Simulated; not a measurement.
What PBE and MP2 cost for C3H9MnN6

C3H9MnN6 has 19 atoms, and is taken here with a charge of +1 and with spin multiplicity 2. A run at the MP2/def2-SVP level (202 basis functions) took 19 s, on 4 threads of an Intel Xeon 6975P-C (Granite Rapids), building on an earlier run. Every run below took under five minutes.

Neighbour distances: Mn–N 2.13 to 2.14 Å, Mn–C 1.89 Å, C–N 1.19 Å, N–H 1.03 Å. Single points, computed with an electronic-structure code. Settings: unrestricted; no search from other starts; started from an earlier run. Each one ran with 4 threads of an Intel Xeon 6975P-C (Granite Rapids).

Method     Basis                      Energy (hartree)  Correlation energy (hartree)  Wall time  Notes
LDA        def2-TZVP (378 functions)  −1593.07244       –                             13 s
PBE-D4     def2-TZVP (378 functions)  −1598.43880       –                             21 s
r²SCAN-D4  def2-TZVP (378 functions)  −1598.90603       –                             43 s
HF         6-31G (126 functions)      −1594.63409       –                             4.6 s
B3LYP-D4   6-31G (126 functions)      −1598.77611       –                             9.5 s
PBE0-D4    def2-TZVP (378 functions)  −1598.39687       –                             52 s
B2PLYP     def2-TZVP (378 functions)  −1598.59775       –                             87 s       14 frozen orbitals
MP2        def2-SVP (202 functions)   −1596.16593       −1.74074                      19 s       14 frozen orbitals

No ratio to PBE-D4/def2-TZVP is drawn for the higher levels, because of different settings or a start from an earlier run. ⟨S²⟩ of the unrestricted determinant reaches 2.97, against 0.75 for a pure spin state.

The MP2/def2-SVP run was launched with:
    dft run in.yaml --threads 4 --pin off --events-out ev --progress --plain --max-ram 9574MiB

Each time is the wall time of a single run on a shared host, where other jobs can slow it. The program was a development build of December 2026, and later builds may differ in speed. Results belong to these settings; their convergence is not shown here.
